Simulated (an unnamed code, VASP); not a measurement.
# NiSe2 at 3 levels of theory: results, times and hardware

The system is a crystal of composition NiSe2. A run at the HSE06 level (3 atoms, 6×6×6 k mesh) finished in 79 s in the unnamed code, on 2 threads of an Arm Neoverse N1.

Cell: 3 atoms, space group Fm-3m, edges of 4.247 Å, angles of 60°, 18.05 Å³ per atom. Single points with forces and stress, run with the unnamed code. Settings: no spin polarisation.

| Method | Basis | k mesh | Gap (eV) | Pressure (GPa) | Wall time | Hardware | Notes |
| --- | --- | --- | --- | --- | --- | --- | --- |
| PBE | PAW, 420 eV | 8×8×8 | none | 1.3 | 5.1 s | 2 threads, Arm Neoverse N1 | also bands on a path and fields on a grid |
| r²SCAN | PAW, 500 eV | 6×6×6 | none | 0.0 | 3.1 s | 4 threads, Arm Neoverse N1 | also fields on a grid |
| HSE06 | PAW, 420 eV | 6×6×6 | none | −2.2 | 79 s | 2 threads, Arm Neoverse N1 |  |

No ratio to PBE is drawn for r²SCAN or HSE06, since the runs differ in hardware or settings.

Starting cell: 3 atoms, space group Fm-3m, edges of 4.267 Å, angles of 60°, 18.31 Å³ per atom. Relaxation of cell and atoms, computed with VASP 6.6.1. Settings: plane waves to 660 eV with PAW (Ni, Se); a 6×6×6 k mesh; no spin polarisation. r²SCAN result: relaxed volume 18.04 Å³/atom, no gap.

r²SCAN includes a first relaxation with PBE.

The HSE06 run was launched with `dft run input.yaml --threads 2 --pin off --max-ram 2211MiB --backend cpu --events-out ev --progress --plain --runs-dir out`.

Times are wall-clock times, each measured once on a shared host, where other jobs can slow it. The times of the unnamed code are those of a development build of December 2026. The results hold for the settings shown, and need not be converged.
